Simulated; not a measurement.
# The cost of calculations on C12H14Ga2

C12H14Ga2 has 28 atoms, and is taken here as neutral and with spin multiplicity 3, which need not be its ground state. A run at the PBE0-D4/def2-SVP level (302 basis functions) finished in 57 s, on 4 threads of an Arm Neoverse V1.

Neighbour distances include: Ga–Ga 2.65 Å, Ga–C 2.17 to 2.19 Å, C–C 1.40 to 1.42 Å, Ga–H 1.57 Å. Single points, run with an electronic-structure code. Settings: def2-SVP (302 functions); unrestricted; no search from other starts. Hardware for each run: 4 threads of an Arm Neoverse V1.
- PBE-D4 (started from an earlier run): 36 s; energy −4313.26557 hartree
- r²SCAN-D4 (started from an earlier run): 54 s; energy −4314.15036 hartree
- PBE0-D4: 57 s; energy −4313.39534 hartree

No ratio to PBE-D4 is drawn for r²SCAN-D4 or PBE0-D4, because of different settings or a start from an earlier run.

The PBE0-D4 run was launched with `dft run in.yaml --threads 4 --pin off --events-out ev --progress --plain --max-ram 6963MiB`.

Each time is the wall time of a single run on a host shared with other jobs, which makes it rough. The program was a development build of December 2026, and later builds may differ in speed. The results hold for the settings shown, and need not be converged.
